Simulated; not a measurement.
What PBE and CCSD(T) cost for C2H5BSi

C2H5BSi (SMILES CC1=[SiH]B1) has 9 atoms, and is taken here as neutral and with spin multiplicity 1. A run at the CCSD(T)/def2-TZVPP level (205 basis functions) took 44 s, on 2 threads of an Arm Neoverse V2. Every run below took under a minute.

Neighbour distances include: Si–C 1.74 Å, B–Si 1.87 Å, C–C 1.48 Å, B–C 1.49 Å. Single points, computed with an electronic-structure code. Settings: def2-TZVPP (205 functions). Each one ran with 2 threads of an Arm Neoverse V2.

Method     Energy (hartree)  Correlation energy (hartree)  HOMO–LUMO gap (eV)  Wall time  Notes
PBE-D4     −393.22489        –                             –                   1.9 s
r²SCAN-D4  −393.42565        –                             –                   3.9 s
B3LYP-D4   −393.55698        –                             –                   2.3 s
PBE0-D4    −393.26659        –                             5.63                2.6 s
ωB97M-V    −393.43928        –                             –                   8.0 s
CCSD(T)    −392.82049        −0.61100                      –                   44 s       8 frozen orbitals

With matching settings and hardware, r²SCAN-D4 took about 2.1 times as long as PBE-D4, ωB97M-V about 4.3 times and CCSD(T) about 24 times.

The CCSD(T) run was launched with:
    dft run in.yaml --threads 2 --pin off --events-out ev --progress --plain --max-ram 4352MiB

Each time is the wall time of a single run on a shared host, where other jobs can slow it. The program was a development build of December 2026, and later builds may differ in speed. Unless noted, its times include a search for a lower state from other starts. Results belong to these settings; their convergence is not shown here.
